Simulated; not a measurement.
# The cost of calculations on CH2BClF

CH2BClF has 6 atoms, and is taken here with a charge of +1 and with spin multiplicity 1. A run at the CCSD(T)/def2-TZVPP level (163 basis functions) took 33 s, on 2 threads of an Arm Neoverse V1. Every run below took under a minute.

Neighbour distances: B–Cl 1.72 Å, C–F 1.17 Å, B–H 1.20 Å. No bond of normal length joins BH2Cl and CF, which come within 19.16 Å. Single points, run with an electronic-structure code. Settings: def2-TZVPP (163 functions). Hardware for each run: 2 threads of an Arm Neoverse V1.

| Method | Energy (hartree) | Correlation energy (hartree) | HOMO–LUMO gap (eV) | Wall time | Notes |
| --- | --- | --- | --- | --- | --- |
| PBE-D4 | −623.44232 | – | – | 26 s |  |
| r²SCAN-D4 | −623.69581 | – | – | 36 s |  |
| B3LYP-D4 | −623.82701 | – | – | 23 s |  |
| PBE0-D4 | −623.46225 | – | 0.17 | 30 s |  |
| ωB97M-V | −623.71731 | – | – | 6.0 s |  |
| CCSD(T) | −623.00690 | −0.71241 | – | 33 s | 8 frozen orbitals |

With matching settings and hardware, r²SCAN-D4 took about 1.4 times as long as PBE-D4, ωB97M-V about 0.24 times and CCSD(T) about 1.3 times. A ratio under one can come from fewer iterations or a quieter host.

The CCSD(T) run was launched with `dft run in.yaml --threads 2 --pin off --events-out ev --progress --plain --max-ram 4352MiB`.

Each time is the wall time of a single run on a host shared with other jobs, which makes it rough. The times of the program are those of a development build of December 2026. Unless noted, its times include a search for a lower state from other starts. Results belong to these settings; their convergence is not shown here.
